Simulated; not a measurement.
# What r²SCAN and CCSD(T) cost for C6H5BO3

C6H5BO3 (SMILES BC1=CC(=O)C(O)=CC1=O) has 15 atoms, and is taken here as neutral and with spin multiplicity 1. A run at the CCSD(T)/def2-SVP level (165 basis functions) finished in 4.3 min, on 2 threads of an Intel Xeon at 2.5 GHz (Skylake/Cascade Lake). Every run below took under five minutes.

Neighbour distances include: C–O 1.22 to 1.32 Å, C–C 1.35 to 1.51 Å, B–C 1.56 Å, O–H 0.98 Å. Single points, computed with an electronic-structure code. Each run used 2 threads of an Intel Xeon at 2.5 GHz (Skylake/Cascade Lake).
- MP2 (def2-TZVPP, 380 functions; 10 frozen orbitals): 86 s; energy −481.23705 hartree, correlation energy −1.69940 hartree
- CCSD(T) (def2-SVP, 165 functions; 10 frozen orbitals): 4.3 min; energy −480.45972 hartree, correlation energy −1.47972 hartree

No ratio is drawn from the two times, since the runs differ in settings.

Another geometry was used too. Neighbour distances include: C–O 1.22 to 1.33 Å, C–C 1.35 to 1.50 Å, B–C 1.56 Å, O–H 0.98 Å. Single point, computed with an electronic-structure code. Settings: def2-SVP (165 functions); no search from other starts. r²SCAN-D4 took 7.8 s on 2 threads of an Intel Xeon at 2.5 GHz (Skylake/Cascade Lake). Result: energy −481.50254 hartree, HOMO–LUMO gap 1.65 eV.

The CCSD(T)/def2-SVP run was launched with `dft run input.yaml --threads 2 --pin off --max-ram 5220MiB --events-out events.jsonl --progress --plain --runs-dir runs`.

Times are wall-clock times, each measured once on a host shared with other jobs, which makes it rough. The program was a development build of December 2026, and later builds may differ in speed. Unless noted, its times include a search for a lower state from other starts. The results hold for the settings shown, and need not be converged.
